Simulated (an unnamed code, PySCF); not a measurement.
# C5H3BrOS: results and run times by method

C5H3BrOS (SMILES O=Cc1cc(Br)cs1) has 11 atoms, and is taken here as neutral and with spin multiplicity 1. A run at the CCSD(T)/def2-SVP level (149 basis functions) needed 2.1 min in the unnamed code, on 2 threads of an AMD EPYC (Zen 3).

Neighbour distances include: C–Br 1.89 Å, C–S 1.72 to 1.74 Å, C–O 1.21 Å, C–C 1.38 to 1.47 Å. Single points, computed with the unnamed code. Hardware for each run: 2 threads of an AMD EPYC (Zen 3).
- MP2 (def2-TZVPP, 318 functions; 20 frozen orbitals): 38 s; energy −3237.43876 hartree, correlation energy −1.46058 hartree
- CCSD(T) (def2-SVP, 149 functions; 20 frozen orbitals): 2.1 min; energy −3236.48469 hartree, correlation energy −1.26756 hartree

No cost ratio is given, since the runs differ in settings.

Another geometry was used too. Neighbour distances include: C–Br 1.89 Å, C–S 1.71 to 1.74 Å, C–O 1.20 Å, C–C 1.37 to 1.45 Å. TDDFT calculation with polarisability, run with PySCF 2.14.0 (with in-house routines). Settings: def2-SVPD (215 functions); density fitting; PBE0 (6 singlets and 2 triplets). Result: lowest singlet excitation 3.67 eV, HOMO–LUMO gap 5.06 eV.

Neighbour distances include: C–Br 1.89 Å, C–S 1.71 to 1.74 Å, C–O 1.20 Å, C–C 1.37 to 1.45 Å. Single point, run with the unnamed code. Settings: def2-SVP (149 functions); no search from other starts. r²SCAN-D4 took 6.0 s on 2 threads of an AMD EPYC (Zen 3). Result: energy −3239.07787 hartree, HOMO–LUMO gap 3.42 eV.

The CCSD(T)/def2-SVP run was launched with `dft run input.yaml --threads 2 --pin off --max-ram 5220MiB --events-out events.jsonl --progress --plain --runs-dir runs`.

Each time is the wall time of a single run on a shared host, where other jobs can slow it. The unnamed code was a development build of December 2026, and later builds may differ in speed. Unless noted, its times include a search for a lower state from other starts. The results hold for the settings shown, and need not be converged.
